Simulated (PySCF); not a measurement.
# Timings for C6H10F2: revPBE and PBE0

C6H10F2 (SMILES FC1CCC(F)CC1) has 18 atoms, and is taken here as neutral and with spin multiplicity 1. An NMR calculation at the PBE0/pcSseg-1 level (186 basis functions) took 24 s in PySCF, on 1 thread of an Arm Neoverse V1.

Neighbour distances: C–F 1.38 Å, C–C 1.52 to 1.53 Å, C–H 1.09 to 1.10 Å. NMR calculation, computed with PySCF 2.14.0 (with in-house routines). Settings: pcSseg-1 (186 functions); density fitting. PBE0 took 24 s on 1 thread of an Arm Neoverse V1. Result: mean C shielding 135.0 ppm, mean H shielding 29.28 ppm, HOMO–LUMO gap 9.70 eV.

Another geometry was used too. Neighbour distances: C–F 1.39 Å, C–C 1.52 to 1.53 Å, C–H 1.09 to 1.10 Å. NMR calculation, run with PySCF 2.14.0 (with in-house routines). Settings: pcSseg-1 (186 functions); density fitting. revPBE took 37 s on 1 thread of an AMD EPYC 7B13 (Zen 3). Result: mean C shielding 131.4 ppm, mean H shielding 29.16 ppm, HOMO–LUMO gap 7.61 eV.

Each time is the wall time of a single run on a host shared with other jobs, which makes it rough. Results belong to these settings; their convergence is not shown here.
